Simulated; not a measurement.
# Timings for CuSiNHO: r²SCAN, CCSD(T) and more

CuSiNHO (SMILES O=[Si]=[NH+][Cu]) has 5 atoms, and is taken here with a charge of +1 and with spin multiplicity 1. A run at the CCSD(T)/def2-TZVP level (150 basis functions) took 3.4 min, on 1 thread of an AMD EPYC (Zen 3).

Neighbour distances: Cu–N 1.90 Å, Si–O 1.51 Å, Si–N 1.61 Å, N–H 1.02 Å. Single points, run with an electronic-structure code. Hardware for each run: 1 thread of an AMD EPYC (Zen 3).

| Method | Basis | Energy (hartree) | Correlation energy (hartree) | HOMO–LUMO gap (eV) | Wall time | Notes |
| --- | --- | --- | --- | --- | --- | --- |
| PBE0 | def2-TZVPD (177 functions) | −2059.87831 | – | 4.98 | 21 s | also forces |
| CCSD(T) | def2-TZVP (150 functions) | −2058.73295 | −1.14776 | – | 3.4 min | 12 frozen orbitals |

No ratio is drawn from the two times, since the runs differ in settings.

Another geometry was used too. Neighbour distances: Cu–N 2.01 Å, Si–O 1.49 Å, Si–N 1.63 Å, N–H 1.02 Å. Single point, computed with an electronic-structure code. Settings: def2-SVP (82 functions); no search from other starts. r²SCAN-D4 took 6.0 s on 1 thread of an AMD EPYC (Zen 3). Result: energy −2059.76892 hartree, HOMO–LUMO gap 2.32 eV.

The CCSD(T)/def2-TZVP run was launched with `dft run input.yaml --threads 1 --pin off --max-ram 2610MiB --events-out events.jsonl --progress --plain --runs-dir runs`.

Each time is the wall time of a single run on a shared host, where other jobs can slow it. The program was a development build of December 2026, and later builds may differ in speed. Unless noted, its times include a search for a lower state from other starts. The results hold for the settings shown, and need not be converged.
